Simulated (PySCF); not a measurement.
# What BP86 and PBE0 cost for C4H5FO2

C4H5FO2 (SMILES O=C1CC(CF)O1) has 12 atoms, and is taken here as neutral and with spin multiplicity 1. An NMR calculation at the PBE0/pcSseg-1 level (144 basis functions) finished in 19 s in PySCF, on 1 thread of an AMD EPYC 7B13 (Zen 3). Every run below took under a minute.

Neighbour distances: C–F 1.37 Å, C–O 1.18 to 1.44 Å, C–C 1.52 to 1.54 Å, C–H 1.09 Å. NMR calculations, run with PySCF 2.14.0 (with in-house routines). Settings: density fitting. Each run used 1 thread of an AMD EPYC 7B13 (Zen 3).
- BP86 (6-31G, 73 functions): 9.6 s; mean C shielding 108.1 ppm, mean H shielding 28.56 ppm, HOMO–LUMO gap 5.53 eV
- PBE0 (pcSseg-1, 144 functions; also fields on a grid): 19 s; mean C shielding 93.9 ppm, mean H shielding 27.50 ppm, HOMO–LUMO gap 8.41 eV

No ratio is drawn from the two times, since the runs differ in settings.

Each time is the wall time of a single run on a shared host, where other jobs can slow it. The results hold for the settings shown, and need not be converged.
